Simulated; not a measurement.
# Timings for C2H7BF3N: LDA, CCSD(T) and more

C2H7BF3N (SMILES C[NH+](C)[B-](F)(F)F) has 14 atoms, and is taken here as neutral and with spin multiplicity 1. A run at the CCSD(T)/def2-SVP level (133 basis functions) needed 22 s, on 4 threads of an Intel Xeon Platinum 8375C (Ice Lake). Every run below took under a minute.

Neighbour distances include: B–F 1.37 Å, C–N 1.47 Å, B–N 1.66 Å, N–H 1.02 Å. Single points, run with an electronic-structure code. Each one ran with 4 threads of an Intel Xeon Platinum 8375C (Ice Lake).

| Method | Basis | Energy (hartree) | Correlation energy (hartree) | HOMO–LUMO gap (eV) | Dipole (D) | Wall time | Notes |
| --- | --- | --- | --- | --- | --- | --- | --- |
| LDA | def2-TZVPP (315 functions) | −456.58698 | – | 7.51 | – | 4.0 s |  |
| revPBE-D4 | def2-TZVPP (315 functions) | −459.83171 | – | 7.45 | – | 4.5 s |  |
| B97M-V | def2-TZVPP (315 functions) | −459.86215 | – | 8.27 | – | 13 s |  |
| r²SCAN-D4 | def2-TZVPP (315 functions) | −459.75251 | – | 8.59 | 6.12 | 6.0 s | also forces |
| HSE06-D4 | def2-TZVPP (315 functions) | −459.47035 | – | 9.26 | – | 6.5 s |  |
| PBE0-D4 | def2-TZVPP (315 functions) | −459.49257 | – | 10.04 | – | 6.0 s |  |
| r²SCANh-D4 | def2-TZVPP (315 functions) | −459.73160 | – | 9.47 | – | 10 s |  |
| B2PLYP | def2-TZVPP (315 functions) | −459.66891 | – | – | – | 12 s | 7 frozen orbitals |
| MP2 | def2-TZVPP (315 functions) | −459.10005 | −1.42501 | – | – | 7.5 s | 7 frozen orbitals |
| RPA@PBE | def2-TZVPP (315 functions) | −459.81831 | −2.22027 | – | – | 8.0 s | 7 frozen orbitals |
| CCSD(T) | def2-SVP (133 functions) | −458.30415 | −1.17970 | – | – | 22 s | 7 frozen orbitals |

On like hardware and at like settings, B2PLYP/def2-TZVPP took about 2.9 times as long as LDA/def2-TZVPP, MP2/def2-TZVPP about 1.9 times and RPA@PBE/def2-TZVPP about 2.0 times. No ratio to LDA/def2-TZVPP is drawn for r²SCAN-D4/def2-TZVPP or CCSD(T)/def2-SVP, since the runs differ in settings.

The CCSD(T)/def2-SVP run was launched with `dft run in.yaml --threads 4 --pin off --events-out ev --progress --plain --max-ram 11315MiB`.

Each time is the wall time of a single run on a shared host, where other jobs can slow it. The times of the program are those of a development build of December 2026. Unless noted, its times include a search for a lower state from other starts. The results hold for the settings shown, and need not be converged.
